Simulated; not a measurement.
# Timings for C2H7BOSe: BLYP and r²SCAN0

C2H7BOSe has 12 atoms, and is taken here as neutral and with spin multiplicity 3, which need not be its ground state. A run at the r²SCAN0-D3(BJ)-ATM/pcseg-2 level (261 basis functions) finished in 7.5 s, on 4 threads of an AMD EPYC 9R45 (Zen 5). Every run below took under ten seconds.

Neighbour distances include: C–Se 2.18 Å, B–Se 2.18 Å, C–O 1.33 to 1.42 Å, B–C 1.54 Å. Single point with forces, run with an electronic-structure code. Settings: pcseg-2 (261 functions); unrestricted. r²SCAN0-D3(BJ)-ATM took 7.5 s on 4 threads of an AMD EPYC 9R45 (Zen 5). Result: energy −2581.82802 hartree, dipole 3.19 D.

Another geometry was used too. Neighbour distances include: C–Se 2.14 Å, B–Se 2.23 Å, C–O 1.32 to 1.35 Å, B–C 1.53 Å. The geometry need not be a minimum. Single point with forces, computed with an electronic-structure code. Settings: def2-SVPD (180 functions); unrestricted. BLYP-D3(BJ) took 4.2 s on 4 threads of an AMD EPYC 9R45 (Zen 5). Result: energy −2581.40442 hartree, dipole 3.13 D.

The r²SCAN0-D3(BJ)-ATM/pcseg-2 run was launched with `dft run in.yaml --threads 4 --pin off --events-out ev --progress --plain --max-ram 10444MiB`.

Each time is the wall time of a single run on a host shared with other jobs, which makes it rough. The times of the program are those of a development build of December 2026. Unless noted, its times include a search for a lower state from other starts. The results hold for the settings shown, and need not be converged.
